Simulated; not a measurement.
# The cost of calculations on YbB6

The system is a crystal of composition YbB6. A run at the r²SCAN level (7 atoms, 12×12×12 k mesh) needed 4.2 min, on 1 thread of an Arm Neoverse N1. Every run below took under five minutes.

Starting cell: 7 atoms, space group R-3, edges of 4.184 Å, angles of 99.6°, 9.97 Å³ per atom. Relaxation of cell and atoms, computed with an electronic-structure code. Settings: plane waves to 420 eV with PAW; a 4×4×4 k mesh; no spin polarisation. PBE took 27 s on 1 thread of an Intel Xeon at 2.7 GHz. Result: relaxed volume 8.58 Å³/atom, no gap.

Another cell: 7 atoms, space group R-3, edges of 5.215 Å, angles of 50.3°, 11.05 Å³ per atom. Single point with forces and stress, computed with an electronic-structure code. Settings: plane waves to 500 eV with PAW; a 12×12×12 k mesh; no spin polarisation. r²SCAN took 4.2 min on 1 thread of an Arm Neoverse N1. Result: no gap, pressure −1.2 GPa, largest force 0.060 eV/Å.

The r²SCAN run was launched with `dft run input.yaml --threads 1 --pin off --max-ram 2560MiB --backend cpu --events-out ev --progress --plain --runs-dir out`.

Times are wall-clock times, each measured once on a shared host, where other jobs can slow it. The times of the program are those of a development build of December 2026. The results hold for the settings shown, and need not be converged.
